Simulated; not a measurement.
What PBE and RPA@PBE cost for Ga12As11H32

Ga12As11H32 has 55 atoms, and is taken here with a charge of −1 and with spin multiplicity 1. A run at the RPA@PBE/def2-SVP level (896 basis functions) needed 27 s, on one NVIDIA H100 GPU and 11 threads of an AMD EPYC 7R13 (Zen 3), building on an earlier run. Every run below took under a minute.

Neighbour distances: Ga–As 2.42 to 2.54 Å, As–H 1.52 to 1.53 Å, Ga–H 1.58 to 1.60 Å. Single points, computed with an electronic-structure code. Settings: no search from other starts. Hardware for each run: one NVIDIA H100 GPU and 11 threads of an AMD EPYC 7R13 (Zen 3).

Method     Basis                     Energy (hartree)  Correlation energy (hartree)  HOMO–LUMO gap (eV)  Wall time  Notes
PBE-D4     def2-SVP (896 functions)  −47699.69465      –                             3.53                7.5 s      density fitting; started from an earlier run; also forces
r²SCAN-D4  def2-SVP (896 functions)  −47706.78002      –                             3.90                9.5 s      density fitting; started from an earlier run; also forces
HF         STO-3G (446 functions)    −47132.54400      –                             12.17               5.0 s      density fitting
PBE0-D4    def2-SVP (896 functions)  −47700.95501      –                             5.17                11 s       density fitting; started from an earlier run
MP2        def2-SVP (896 functions)  −47673.73598      −5.38474                      –                   22 s       207 frozen orbitals; started from an earlier run
RPA@PBE    def2-SVP (896 functions)  −47675.78946      −7.95402                      –                   27 s       207 frozen orbitals; started from an earlier run

No ratio to PBE-D4/def2-SVP is drawn for the higher levels, because of different settings or a start from an earlier run.

The RPA@PBE/def2-SVP run was launched with:
    dft run in.yaml --threads 11 --pin off --events-out ev --progress --plain --max-ram 174080MiB --backend cuda --devices 0, --max-vram 75GiB

Times are wall-clock times, each measured once on a host shared with other jobs, which makes it rough. The program was a development build of December 2026, and later builds may differ in speed. Results belong to these settings; their convergence is not shown here.
